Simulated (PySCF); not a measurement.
# Timings for C6H11GeNSi: KT3 and PBE0

C6H11GeNSi (SMILES [GeH3][CH2][SiH2]c1ccncc1) has 20 atoms, and is taken here as neutral and with spin multiplicity 1. An NMR calculation at the PBE0/pcSseg-1 level (239 basis functions) finished in 51 s in PySCF, on 1 thread of an Arm Neoverse V2. Every run below took under five minutes.

Neighbour distances include: Ge–C 1.96 Å, Si–C 1.88 to 1.89 Å, C–N 1.33 Å, C–C 1.39 to 1.40 Å. NMR calculations, run with PySCF 2.14.0 (with in-house routines). Settings: pcSseg-1 (239 functions); density fitting. Each one ran with 1 thread of an Arm Neoverse V2.
- KT3: 61 s; mean C shielding 73.1 ppm, mean H shielding 26.67 ppm, HOMO–LUMO gap 3.99 eV
- PBE0 (continuum solvent, tetrahydrofuran): 51 s; mean C shielding 64.3 ppm, mean H shielding 26.35 ppm, HOMO–LUMO gap 6.30 eV

No cost ratio is given, since the runs differ in settings.

Each time is the wall time of a single run on a host shared with other jobs, which makes it rough. The results hold for the settings shown, and need not be converged.
